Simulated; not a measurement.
Timings for SiNH3: r²SCAN, CCSD(T) and more

SiNH3 (SMILES [NH-][SiH2]) has 5 atoms, and is taken here with a charge of −1 and with spin multiplicity 2. A run at the CCSD(T)/def2-SVPD level (68 basis functions) needed 11 s, on 2 threads of an AMD EPYC (Zen 3). Every run below took under a minute.

Neighbour distances: Si–N 1.67 Å, Si–H 1.52 to 1.54 Å, N–H 1.02 Å. Single points, run with an electronic-structure code. Settings: unrestricted. Hardware for each run: 2 threads of an AMD EPYC (Zen 3).

Method   Basis                        Energy (hartree)  Correlation energy (hartree)  Wall time  Notes
PBE0     def2-TZVPD (107 functions)   −345.86142        –                             6.3 s      also forces
MP2      def2-TZVPPD (136 functions)  −345.45634        −0.34560                      8.8 s      6 frozen orbitals
CCSD(T)  def2-SVPD (68 functions)     −345.27036        −0.33046                      11 s       6 frozen orbitals

No ratio to PBE0/def2-TZVPD is drawn for MP2/def2-TZVPPD or CCSD(T)/def2-SVPD, since the runs differ in settings. The highest filled level lies above zero in at least one run, where the extra charge is then held only by the finite basis.

Another geometry was used too. Neighbour distances: Si–N 1.65 Å, Si–H 1.53 Å, N–H 1.03 Å. Single point, run with an electronic-structure code. Settings: def2-SVPD (68 functions); unrestricted; no search from other starts. r²SCAN-D4 took 3.6 s on 2 threads of an AMD EPYC (Zen 3). Result: energy −345.81515 hartree.

The CCSD(T)/def2-SVPD run was launched with:
    dft run input.yaml --threads 2 --pin off --max-ram 4350MiB --events-out events.jsonl --progress --plain --runs-dir runs

Times are wall-clock times, each measured once on a host shared with other jobs, which makes it rough. The program was a development build of December 2026, and later builds may differ in speed. Unless noted, its times include a search for a lower state from other starts. Results belong to these settings; their convergence is not shown here.
